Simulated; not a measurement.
# What HF and r²SCAN cost for CH5B3

CH5B3 (SMILES [BH+][B]CB) has 9 atoms, and is taken here with a charge of +1 and with spin multiplicity 2. A run at the r²SCAN-D4/def2-SVP level (81 basis functions) took 9.3 s, on 1 thread of an Arm Neoverse N1. Every run below took under ten seconds.

Neighbour distances: B–C 1.47 to 1.62 Å, B–B 1.53 Å, C–H 1.09 to 1.10 Å, B–H 1.15 to 1.16 Å. Single points, computed with an electronic-structure code. Settings: unrestricted. Each run used 1 thread of an Arm Neoverse N1.
- r²SCAN-D4 (def2-SVP, 81 functions; no search from other starts): 9.3 s; energy −115.05051 hartree
- HF (STO-3G, 25 functions): 0.38 s; energy −113.08170 hartree

No ratio is drawn from the two times, since the runs differ in settings.

The r²SCAN-D4/def2-SVP run was launched with `dft run input.yaml --threads 1 --pin off --max-ram 2610MiB --events-out events.jsonl --progress --plain --runs-dir runs`.

Each time is the wall time of a single run on a shared host, where other jobs can slow it. The program was a development build of December 2026, and later builds may differ in speed. Unless noted, its times include a search for a lower state from other starts. Results belong to these settings; their convergence is not shown here.
